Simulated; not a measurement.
The cost of calculations on BGeCl

BGeCl has 3 atoms, and is taken here with a charge of +1 and with spin multiplicity 4, which need not be its ground state. A run at the CCSDT(Q)/cc-pVDZ level (59 basis functions) finished in 1.7 min, on 1 thread of an AMD EPYC. Every run below took under five minutes.

Neighbour distances: B–Ge 1.95 Å, B–Cl 1.69 Å. Single points, computed with an electronic-structure code. Settings: unrestricted. Each one ran with 1 thread of an AMD EPYC.

Method     Basis                   Energy (hartree)  Correlation energy (hartree)  Wall time  Notes
PBE        cc-pVDZ (59 functions)  −2561.09587       –                             4.3 s
B97M-V     cc-pVDZ (59 functions)  −2561.13230       –                             13 s
r²SCAN     cc-pVDZ (59 functions)  −2561.57906       –                             11 s       also forces
HF         cc-pVDZ (59 functions)  −2559.18801       –                             3.6 s
B3LYP      cc-pVDZ (59 functions)  −2561.68930       –                             5.5 s
CAM-B3LYP  cc-pVDZ (59 functions)  −2561.73409       –                             7.5 s
PBE0       cc-pVDZ (59 functions)  −2561.18574       –                             6.5 s      also forces
B2PLYP     cc-pVDZ (59 functions)  −2561.04474       –                             13 s       20 frozen orbitals
MP2        6-31G (51 functions)    −2558.93059       −0.11280                      4.7 s      20 frozen orbitals
RPA@PBE    cc-pVDZ (59 functions)  −2559.57613       −0.42794                      6.5 s      20 frozen orbitals
CCSD(T)    cc-pVDZ (59 functions)  −2559.46489       −0.27688                      27 s       20 frozen orbitals; also forces
CCSDT(Q)   cc-pVDZ (59 functions)  −2559.46726       −0.27925                      1.7 min    20 frozen orbitals

No ratio to PBE/cc-pVDZ is drawn for the higher levels, because of different settings or searches for a lower state. CCSDT(Q)/cc-pVDZ lies 2.37 millihartree below CCSD(T)/cc-pVDZ.

The CCSDT(Q)/cc-pVDZ run was launched with:
    dft run in.yaml --threads 1 --pin off --events-out ev --progress --plain --max-ram 2393MiB

Each time is the wall time of a single run on a shared host, where other jobs can slow it. The program was a development build of December 2026, and later builds may differ in speed. Unless noted, its times include a search for a lower state from other starts. Results belong to these settings; their convergence is not shown here.
